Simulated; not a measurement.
# What HF and r²SCAN cost for CH5GeO

CH5GeO (SMILES O[CH2][GeH2-]) has 8 atoms, and is taken here with a charge of −1 and with spin multiplicity 1. A run at the r²SCAN-D4/def2-SVPD level (121 basis functions) took 2.0 s, on 2 threads of an Arm Neoverse V1. Every run below took under ten seconds.

Neighbour distances include: Ge–C 2.07 Å, C–O 1.44 Å, Ge–H 1.70 to 1.76 Å, O–H 0.97 Å. Single points, run with an electronic-structure code. Each one ran with 2 threads of an Arm Neoverse V1.
- r²SCAN-D4 (def2-SVPD, 121 functions; no search from other starts): 2.0 s; energy −2192.91899 hartree
- HF (STO-3G, 33 functions): 0.14 s; energy −2165.68768 hartree

No cost ratio is given, since the runs differ in settings.

The r²SCAN-D4/def2-SVPD run was launched with `dft run input.yaml --threads 2 --pin off --max-ram 4350MiB --events-out events.jsonl --progress --plain --runs-dir runs`.

Each time is the wall time of a single run on a host shared with other jobs, which makes it rough. The program was a development build of December 2026, and later builds may differ in speed. Unless noted, its times include a search for a lower state from other starts. Results belong to these settings; their convergence is not shown here.
